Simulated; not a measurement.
# Timings for Ga5As5: PBE and r²SCAN

Ga5As5 has 10 atoms, and is taken here as neutral and with spin multiplicity 3, which need not be its ground state. A run at the r²SCAN-D4/def2-SVP level (320 basis functions) finished in 41 s, on 4 threads of an Intel Xeon 6975P-C (Granite Rapids), building on an earlier run. Every run below took under a minute.

Neighbour distances: As–As 2.42 to 2.69 Å, Ga–As 2.50 to 2.94 Å, Ga–Ga 2.53 to 2.90 Å. Single points, computed with an electronic-structure code. Settings: def2-SVP (320 functions); unrestricted; no search from other starts. Each run used 4 threads of an Intel Xeon 6975P-C (Granite Rapids).
- PBE-D4: 15 s; energy −20798.24812 hartree
- r²SCAN-D4 (started from an earlier run): 41 s; energy −20801.25226 hartree

No cost ratio is given, since the runs differ in settings.

The r²SCAN-D4 run was launched with `dft run in.yaml --threads 4 --pin off --events-out ev --progress --plain --max-ram 6963MiB`.

Times are wall-clock times, each measured once on a shared host, where other jobs can slow it. The program was a development build of December 2026, and later builds may differ in speed. The results hold for the settings shown, and need not be converged.
